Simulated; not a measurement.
# What PBE and HSE06 cost for Ga65P63

The system is a supercell of composition Ga65P63. A run at the HSE06 level (128 atoms, 1×1×1 shifted k mesh) took 98 s, on one NVIDIA H100 GPU and 4 threads of an AMD EPYC 7R13 (Zen 3), building on an earlier run. Every run below took under five minutes.

Cell: 128 atoms, edges of 15.420 Å, angles of 60°, 20.25 Å³ per atom. Single points with forces, computed with an electronic-structure code. Settings: no spin polarisation. Each one ran with one NVIDIA H100 GPU and 4 threads of an AMD EPYC 7R13 (Zen 3).
- PBE (plane waves to 420 eV with PAW (an earlier set); 2×2×2 shifted mesh; started from an earlier run; also populations and analysis of states): 47 s; gap 0.08 eV, largest force 0.348 eV/Å
- r²SCAN (plane waves to 500 eV with PAW (an earlier set); 2×2×2 shifted mesh): 22 s; gap 0.12 eV, largest force 0.239 eV/Å
- HSE06 (plane waves to 420 eV with PAW (an earlier set); 1×1×1 shifted mesh; started from an earlier run; also populations and analysis of states): 98 s; gap 0.67 eV, largest force 0.317 eV/Å

No ratio to PBE is drawn for r²SCAN or HSE06, since the runs differ in settings.

Times are wall-clock times, each measured once on a shared host, where other jobs can slow it. Other jobs may have used the GPU too. The program was a development build of December 2026, and later builds may differ in speed. Gaps lie between the cell's highest filled and lowest empty level on the k mesh. Results belong to these settings; their convergence is not shown here.
